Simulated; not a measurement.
How long does CCSD(T) take for C3H3S?

C3H3S has 7 atoms, and is taken here with a charge of −1 and with spin multiplicity 1. A run at the CCSD(T)/def2-TZVPPD level (213 basis functions) took 93 s, on 2 threads of an Intel Xeon Platinum 8175M (Skylake).

Neighbour distances: C–S 1.75 Å, C–C 1.26 to 1.36 Å, S–H 1.37 Å, C–H 1.08 Å. Single points, run with an electronic-structure code. Settings: def2-TZVPPD (213 functions). Hardware for each run: 2 threads of an Intel Xeon Platinum 8175M (Skylake).

Method     Energy (hartree)  Correlation energy (hartree)  HOMO–LUMO gap (eV)  Wall time  Notes
PBE-D4     −513.98662        –                             –                   4.7 s
r²SCAN-D4  −514.20344        –                             –                   7.5 s
B3LYP-D4   −514.33468        –                             –                   6.5 s
PBE0-D4    −514.01989        –                             3.52                5.5 s
ωB97M-V    −514.22651        –                             –                   16 s
CCSD(T)    −513.56492        −0.73161                      –                   93 s       8 frozen orbitals

On like hardware and at like settings, r²SCAN-D4 took about 1.6 times as long as PBE-D4, ωB97M-V about 3.4 times and CCSD(T) about 20 times.

The CCSD(T) run was launched with:
    dft run in.yaml --threads 2 --pin off --events-out ev --progress --plain --max-ram 4352MiB

Times are wall-clock times, each measured once on a host shared with other jobs, which makes it rough. The program was a development build of December 2026, and later builds may differ in speed. Unless noted, its times include a search for a lower state from other starts. The results hold for the settings shown, and need not be converged.
